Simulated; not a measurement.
# What PBE and CCSD(T) cost for C3H2Cl

C3H2Cl has 6 atoms, and is taken here with a charge of −1 and with spin multiplicity 1. A run at the CCSD(T)/def2-TZVPPD level (196 basis functions) took 63 s, on 2 threads of an Arm Neoverse V1. Every run below took under five minutes.

Neighbour distances: C–Cl 1.79 Å, C–C 1.28 to 1.33 Å, C–H 1.08 to 1.09 Å. Single points, computed with an electronic-structure code. Settings: def2-TZVPPD (196 functions). Each one ran with 2 threads of an Arm Neoverse V1.

| Method | Energy (hartree) | Correlation energy (hartree) | HOMO–LUMO gap (eV) | Wall time | Notes |
| --- | --- | --- | --- | --- | --- |
| PBE-D4 | −575.37646 | – | – | 2.3 s |  |
| r²SCAN-D4 | −575.60595 | – | – | 4.4 s |  |
| B3LYP-D4 | −575.73536 | – | – | 3.3 s |  |
| PBE0-D4 | −575.41268 | – | 3.71 | 2.9 s |  |
| ωB97M-V | −575.63472 | – | – | 11 s |  |
| CCSD(T) | −574.95570 | −0.73759 | – | 63 s | 8 frozen orbitals |

On like hardware and at like settings, r²SCAN-D4 took about 1.9 times as long as PBE-D4, ωB97M-V about 4.5 times and CCSD(T) about 27 times. The highest filled level lies above zero in at least one run, where the extra charge is then held only by the finite basis.

The CCSD(T) run was launched with `dft run in.yaml --threads 2 --pin off --events-out ev --progress --plain --max-ram 4352MiB`.

Each time is the wall time of a single run on a host shared with other jobs, which makes it rough. The program was a development build of December 2026, and later builds may differ in speed. Unless noted, its times include a search for a lower state from other starts. Results belong to these settings; their convergence is not shown here.
